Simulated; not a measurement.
# ZrOCl: results and run times by method

ZrOCl has 3 atoms, and is taken here with a charge of +1 and with spin multiplicity 1. A run at the CCSDT(Q)/def2-SVP level (63 basis functions) finished in 9.5 s, on one NVIDIA H100 GPU and 2 threads of an AMD EPYC 7R13 (Zen 3). Every run below took under ten seconds.

Neighbour distances: Zr–Cl 2.35 Å, Zr–O 1.72 Å. Single points, computed with an electronic-structure code. Settings: def2-SVP (63 functions); core potential.

| Method | Energy (hartree) | Correlation energy (hartree) | HOMO–LUMO gap (eV) | Wall time | Hardware | Notes |
| --- | --- | --- | --- | --- | --- | --- |
| PBE | −581.84274 | – | 2.90 | 1.2 s | 1 thread, AMD EPYC 7R13 (Zen 3) |  |
| revPBE | −582.02918 | – | – | 1.1 s | 1 thread, AMD EPYC 7R13 (Zen 3) |  |
| r²SCAN | −582.04393 | – | – | 2.6 s | 1 thread, AMD EPYC 7R13 (Zen 3) |  |
| HF | −580.50053 | – | – | 2.6 s | 1 thread, AMD EPYC 7R13 (Zen 3) | unrestricted |
| B3LYP | −582.10726 | – | – | 1.6 s | 1 thread, AMD EPYC 7R13 (Zen 3) |  |
| PBE0 | −581.83659 | – | 5.08 | 1.5 s | 1 thread, AMD EPYC 7R13 (Zen 3) |  |
| ωB97M-V | −581.95491 | – | 9.00 | 7.0 s | 1 thread, AMD EPYC 7R13 (Zen 3) |  |
| B2PLYP | −581.72839 | – | – | 2.9 s | 1 thread, AMD EPYC 7R13 (Zen 3) | 10 frozen orbitals |
| RPA@PBE | −581.09950 | −0.64527 | – | 2.1 s | 1 thread, AMD EPYC 7R13 (Zen 3) | 10 frozen orbitals |
| CCSD(T) | −580.94855 | −0.44802 | – | 2.2 s | 1 thread, AMD EPYC 7R13 (Zen 3) | 10 frozen orbitals |
| CCSDT(Q) | −580.95083 | −0.45029 | – | 9.5 s | 1 × NVIDIA H100 + 2 threads, AMD EPYC 7R13 (Zen 3) | 10 frozen orbitals |

On like hardware and at like settings, B2PLYP took about 2.5 times as long as PBE, RPA@PBE about 1.8 times and CCSD(T) about 1.9 times. No ratio to PBE is drawn for CCSDT(Q), since the runs differ in hardware. CCSDT(Q) lies 2.28 millihartree below CCSD(T).

The CCSDT(Q) run was launched with `dft run in.yaml --threads 2 --pin off --events-out ev --progress --plain --max-ram 24576MiB --backend cuda --devices 0, --max-vram 18GiB`.

Each time is the wall time of a single run on a shared host, where other jobs can slow it. Other jobs may have used the GPU too. The times of the program are those of a development build of December 2026. Unless noted, its times include a search for a lower state from other starts. The results hold for the settings shown, and need not be converged.
